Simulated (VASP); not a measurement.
# HS: results and run times by method

The system is a periodic cell of composition HS. A run at the r²SCAN level (2 atoms, 1×1×1 k mesh) finished in 20 min in VASP, with 1 MPI rank on an Intel Xeon.

Starting cell: 2 atoms, edges of 15.000, 15.500 and 16.000 Å, angles of 90°. Relaxations of the atoms, run with VASP 6.6.1. Further output: populations. Settings: plane waves to 450 eV with PAW (H, S); a 1×1×1 k mesh; spin-polarised; symmetry off. Each run used 1 MPI rank on an AMD EPYC (Zen 5).
- PBE: 32 min; gap 0.51 eV, net moment 1.00 μB
- PBEsol: 19 min; gap 0.37 eV, net moment 1.00 μB

No cost ratio is given, because of possibly different numbers of steps.

Cell: 2 atoms, edges of 15.000, 15.500 and 16.000 Å, angles of 90°. Its atoms' positions may differ from those above. Single point with forces, stress and populations, computed with VASP 6.6.1. Settings: plane waves to 440 eV with PAW (H, S); a 1×1×1 k mesh; spin-polarised; symmetry off. r²SCAN took 20 min with 1 MPI rank on an Intel Xeon. Result: gap 1.36 eV, largest force 0.049 eV/Å, net moment 1.00 μB.

The time of r²SCAN includes a first step with PBE, which took 6.4 min.

Each step of the r²SCAN run was launched with `mpirun -np 1 vasp_gam > vasp.out`.

Each time is the wall time of a single run on a shared host, where other jobs can slow it. Gaps lie between the cell's highest filled and lowest empty level on the k mesh. The results hold for the settings shown, and need not be converged.
